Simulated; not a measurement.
# Timings for BSi4PH12: PBE, PBE0 and more

BSi4PH12 has 18 atoms, and is taken here with a charge of −1 and with spin multiplicity 2. A run at the PBE0-D4/def2-TZVPD level (360 basis functions) finished in 46 s, on 4 threads of an Arm Neoverse V2. Every run below took under a minute.

Neighbour distances include: Si–P 2.29 Å, Si–Si 2.35 to 2.36 Å, B–P 1.93 Å, B–Si 2.03 Å. Single points, run with an electronic-structure code. Settings: def2-TZVPD (360 functions); unrestricted; no search from other starts. Hardware for each run: 4 threads of an Arm Neoverse V2.
- PBE-D4 (started from an earlier run): 21 s; energy −1530.65795 hartree
- PBE0-D4: 46 s; energy −1530.81083 hartree
- r²SCANh-D4 (started from an earlier run): 56 s; energy −1531.29192 hartree

No ratio to PBE-D4 is drawn for PBE0-D4 or r²SCANh-D4, because of different settings or a start from an earlier run. The highest filled level lies above zero in at least one run, where the extra charge is then held only by the finite basis.

The PBE0-D4 run was launched with `dft run in.yaml --threads 4 --pin off --events-out ev --progress --plain --max-ram 4787MiB`.

Times are wall-clock times, each measured once on a shared host, where other jobs can slow it. The program was a development build of December 2026, and later builds may differ in speed. The results hold for the settings shown, and need not be converged.
